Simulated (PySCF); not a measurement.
# What PBE and B3LYP cost for C17H12F2O

C17H12F2O (SMILES O=C(C=Cc1ccc(F)cc1)C=Cc1ccc(F)cc1) has 32 atoms, and is taken here as neutral and with spin multiplicity 1. An NMR calculation at the B3LYP/pcSseg-1 level (400 basis functions) finished in 4.3 min in PySCF, on 1 thread of an Intel Xeon Platinum 8375C (Ice Lake). Every run below took under ten minutes.

Neighbour distances: C–F 1.35 Å, C–O 1.22 Å, C–C 1.34 to 1.47 Å, C–H 1.08 Å. NMR calculations, computed with PySCF 2.14.0 (with in-house routines). Settings: pcSseg-1 (400 functions); density fitting. Each run used 1 thread of an Intel Xeon Platinum 8375C (Ice Lake).
- PBE: 4.8 min; mean C shielding 42.9 ppm, mean H shielding 24.13 ppm, HOMO–LUMO gap 2.29 eV
- B3LYP: 4.3 min; mean C shielding 39.4 ppm, mean H shielding 24.28 ppm, HOMO–LUMO gap 3.85 eV
- PBE0 (also fields on a grid): 5.5 min; mean C shielding 45.2 ppm, mean H shielding 24.02 ppm, HOMO–LUMO gap 4.19 eV

On like hardware and at like settings, B3LYP took about 0.90 times as long as PBE. A ratio under one can come from fewer iterations or a quieter host. No ratio to PBE is drawn for PBE0, since the runs differ in settings.

Times are wall-clock times, each measured once on a shared host, where other jobs can slow it. The results hold for the settings shown, and need not be converged.
